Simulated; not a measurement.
# How long does r²SCAN take for SiPH3Se?

SiPH3Se (SMILES [SiH2][Se+]=P) has 6 atoms, and is taken here with a charge of +1 and with spin multiplicity 2. A run at the r²SCAN-D4/def2-SVP level (83 basis functions) needed 4.8 s, on 1 thread of an Arm Neoverse V1. Every run below took under ten seconds.

Neighbour distances: P–Se 2.24 Å, Si–Se 2.20 Å, P–H 1.41 Å, Si–H 1.45 to 1.46 Å. Single points, run with an electronic-structure code. Settings: unrestricted. Hardware for each run: 1 thread of an Arm Neoverse V1.

| Method | Basis | Energy (hartree) | Wall time | Notes |
| --- | --- | --- | --- | --- |
| r²SCAN-D4 | def2-SVP (83 functions) | −3033.33907 | 4.8 s | no search from other starts |
| HF | STO-3G (39 functions) | −2997.63475 | 0.77 s |  |

No ratio is drawn from the two times, since the runs differ in settings.

The r²SCAN-D4/def2-SVP run was launched with `dft run input.yaml --threads 1 --pin off --max-ram 2610MiB --events-out events.jsonl --progress --plain --runs-dir runs`.

Each time is the wall time of a single run on a shared host, where other jobs can slow it. The times of the program are those of a development build of December 2026. Unless noted, its times include a search for a lower state from other starts. Results belong to these settings; their convergence is not shown here.
